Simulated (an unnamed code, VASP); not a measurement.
# What r²SCAN cost for Hg2TeO4

The system is a crystal of composition Hg2TeO4. A relaxation of cell and atoms at the r²SCAN+rVV10 level (7 atoms, 6×6×6 k mesh) took 2.1 min in the unnamed code, on 4 threads of an Arm Neoverse V1.

Starting cell: 7 atoms, space group I-42m, edges of 5.914 Å, angles of 122.9°, 122.9° and 85.1°, 19.91 Å³ per atom. Relaxation of cell and atoms, computed with the unnamed code. Settings: plane waves to 500 eV with PAW; a 6×6×6 k mesh; no spin polarisation. r²SCAN+rVV10 took 2.1 min on 4 threads of an Arm Neoverse V1. Result: relaxed volume 19.62 Å³/atom, gap 0.07 eV.

The cell is the same as at the start above. Single point with forces, stress and fields on a grid, computed with VASP 6.6.1. Settings: plane waves to 600 eV with PAW (Hg, O, Te); a 6×6×6 k mesh; no spin polarisation; PBEsol. Result: gap 0.02 eV, pressure 0.5 GPa, largest force 0.029 eV/Å.

The r²SCAN+rVV10 run was launched with `dft run input.yaml --threads 4 --pin off --max-ram 4608MiB --backend cpu --events-out ev --progress --plain --runs-dir out`.

Each time is the wall time of a single run on a shared host, where other jobs can slow it. The unnamed code was a development build of December 2026, and later builds may differ in speed. Gaps are read on the k mesh, which can miss the band edges. Results belong to these settings; their convergence is not shown here.
